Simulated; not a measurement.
The cost of calculations on TlBiSe2

The system is a crystal of composition TlBiSe2. A run at the r²SCAN level (8 atoms, 6×6×2 k mesh) needed 18 s, on 2 threads of an Arm Neoverse V2. Every run below took under a minute.

Cell: 8 atoms, space group P4/nmm, edges of 4.277, 4.277 and 13.227 Å, angles of 90°, 30.24 Å³ per atom. Single points with forces and stress, run with an electronic-structure code. Settings: a 6×6×2 k mesh; no spin polarisation. Each one ran with 2 threads of an Arm Neoverse V2.

Method  Basis        Gap (eV)  Pressure (GPa)  Largest force (eV/Å)  Wall time  Notes
PBE     PAW, 420 eV  0.79      1.1             0.275                 11 s       also bands on a path
r²SCAN  PAW, 500 eV  0.93      0.0             0.004                 18 s

No cost ratio is given, since the runs differ in settings.

The r²SCAN run was launched with:
    dft run input.yaml --threads 2 --pin off --max-ram 3686MiB --backend cpu --events-out ev --progress --plain --runs-dir out

Times are wall-clock times, each measured once on a shared host, where other jobs can slow it. The times of the program are those of a development build of December 2026. Gaps are read on the k mesh, which can miss the band edges. The results hold for the settings shown, and need not be converged.
